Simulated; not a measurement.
# W17SbHS36 at 3 levels of theory: results, times and hardware

The system is a supercell of composition W17SbHS36. A run at the HSE06 level (55 atoms, 1×1×1 shifted k mesh) needed 94 s, on one NVIDIA H100 GPU and 2 threads of an AMD EPYC 7R13 (Zen 3), building on an earlier run. Every run below took under five minutes.

Cell: 55 atoms, edges of 9.381, 9.381 and 12.165 Å, angles of 90°, 90° and 120°, 16.86 Å³ per atom. Single points with forces, computed with an electronic-structure code. Settings: a 1×1×1 shifted k mesh; spin-polarised; total moment held. Each one ran with one NVIDIA H100 GPU and 2 threads of an AMD EPYC 7R13 (Zen 3).
- PBE (plane waves to 550 eV with PAW (an earlier set)): 7.6 s; gap 0.04 eV, largest force 0.017 eV/Å, net moment 2.00 μB
- r²SCAN (plane waves to 500 eV with PAW (an earlier set)): 19 s; gap 0.17 eV, largest force 0.379 eV/Å, net moment 2.00 μB
- HSE06 (plane waves to 420 eV with PAW (an earlier set); started from an earlier run; also populations, field gradients and analysis of states): 94 s; largest force 0.585 eV/Å

No ratio to PBE is drawn for r²SCAN or HSE06, since the runs differ in settings. At one k point in this cell, the results of HSE06 may be off.

Each time is the wall time of a single run on a host shared with other jobs, which makes it rough. Other jobs may have used the GPU too. The times of the program are those of a development build of December 2026. With spin, its times can include a search for a lower state. Gaps lie between the cell's highest filled and lowest empty level on the k mesh. The 1×1×1 mesh is coarse, and a denser one would cost more. Results belong to these settings; their convergence is not shown here.
